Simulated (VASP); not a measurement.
# How long does r²SCAN take for Cu4O4?

The system is a slab of composition Cu4O4. A run at the r²SCAN level (8 atoms, 7×7×1 k mesh) needed 61 min in VASP, with 1 MPI rank on a virtual AMD Turin.

Cell: 8 atoms, edges of 2.900, 2.900 and 24.851 Å, angles of 90°, 90° and 72.3°. Single points with forces and stress, computed with VASP 6.6.1. Settings: a 7×7×1 k mesh; no spin polarisation.

| Method | Basis | Gap (eV) | Largest force (eV/Å) | Wall time | Hardware | Notes |
| --- | --- | --- | --- | --- | --- | --- |
| PBE | PAW (Cu, O), 520 eV | none | 2.164 | 14 min | 1 MPI rank, Intel Xeon Platinum 8259CL (Cascade Lake) |  |
| r²SCAN | PAW (Cu, O), 580 eV | none | 2.618 | 61 min | 1 MPI rank, virtual AMD Turin | also fields on a grid |

No ratio is drawn from the two times, since the runs differ in hardware and settings. The forces show that the atoms are well away from equilibrium. The time of r²SCAN includes a first step with PBE, which took 17 min. A busy host probably lengthened the run of r²SCAN.

Each step of the r²SCAN run was launched with `mpirun -np 1 vasp_std > vasp.out`.

Times are wall-clock times, each measured once on a host shared with other jobs, which makes it rough. Results belong to these settings; their convergence is not shown here.
